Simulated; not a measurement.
# Timings for Zn15HSe16: PBE, HSE06 and more

The system is a supercell of composition Zn15HSe16 with a charge of +1 per cell. A run at the HSE06 level (32 atoms, 1×1×1 shifted k mesh) took 11 min, on 8 threads of an Arm Neoverse N1, building on an earlier run.

Cell: 32 atoms, edges of 9.812 Å, angles of 109.5°, 22.72 Å³ per atom. Single points with forces, run with an electronic-structure code. Settings: a 1×1×1 shifted k mesh; no spin polarisation. Hardware for each run: 8 threads of an Arm Neoverse N1.

| Method | Basis | Gap (eV) | Largest force (eV/Å) | Wall time | Notes |
| --- | --- | --- | --- | --- | --- |
| PBE | PAW (an earlier set), 550 eV | none | 0.013 | 36 s |  |
| r²SCAN | PAW (an earlier set), 500 eV | none | 0.308 | 44 s |  |
| HSE06 | PAW (an earlier set), 420 eV | – | 0.334 | 11 min | started from an earlier run; also populations and analysis of states |

No ratio to PBE is drawn for r²SCAN or HSE06, since the runs differ in settings. At one k point in this cell, the results of HSE06 may be off.

The HSE06 run was launched with `dft run input.yaml --threads 8 --pin off --max-ram 19783MiB --backend cpu --events-out ev --progress --plain --runs-dir out`.

Each time is the wall time of a single run on a host shared with other jobs, which makes it rough. The program was a development build of December 2026, and later builds may differ in speed. The 1×1×1 mesh is coarse, and a denser one would cost more. Results belong to these settings; their convergence is not shown here.
